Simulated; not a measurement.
CdO2: results and run times by method

CdO2 has 3 atoms, and is taken here with a charge of −1 and with spin multiplicity 4, which need not be its ground state. A run at the CCSD(T)/def2-TZVPPD level (136 basis functions) took 25 s, on 4 threads of an Arm Neoverse V2, building on an earlier run. Every run below took under a minute.

Neighbour distances: O–O 1.22 Å. No bond of normal length joins Cd and O2, which come within 3.19 Å. Single points, run with an electronic-structure code. Settings: unrestricted; core potential; started from an earlier run. Each one ran with 4 threads of an Arm Neoverse V2.

Method      Basis                        Energy (hartree)  Correlation energy (hartree)  Wall time  Notes
LDA         def2-TZVPD (120 functions)   −316.79164        –                             0.95 s     no search from other starts
PBE-D4      def2-TZVPD (120 functions)   −318.01301        –                             2.4 s      no search from other starts
r²SCAN-D4   def2-TZVPD (120 functions)   −318.13330        –                             5.5 s      no search from other starts
HF          def2-TZVPD (120 functions)   −316.51544        –                             1.0 s      no search from other starts
LC-ωPBE     def2-TZVPD (120 functions)   −318.05481        –                             2.4 s      no search from other starts
PBE0-D4     def2-TZVPD (120 functions)   −317.98035        –                             8.0 s
r²SCAN0-D4  def2-TZVPD (120 functions)   −318.06280        –                             5.5 s      no search from other starts
MP2         def2-TZVPD (120 functions)   −317.45453        −0.93907                      1.6 s      2 frozen orbitals; no search from other starts
RPA@PBE     def2-TZVPD (120 functions)   −317.80292        −1.34734                      5.5 s      2 frozen orbitals; no search from other starts
CCSD(T)     def2-TZVPPD (136 functions)  −317.67618        −1.16069                      25 s       2 frozen orbitals; no search from other starts

No ratio to PBE-D4/def2-TZVPD is drawn for the higher levels, because of different settings or a start from an earlier run. The highest filled level lies above zero in at least one run, where the extra charge is then held only by the finite basis.

The CCSD(T)/def2-TZVPPD run was launched with:
    dft run in.yaml --threads 4 --pin off --events-out ev --progress --plain --max-ram 3916MiB

Times are wall-clock times, each measured once on a host shared with other jobs, which makes it rough. The program was a development build of December 2026, and later builds may differ in speed. Unless noted, its times include a search for a lower state from other starts. The results hold for the settings shown, and need not be converged.
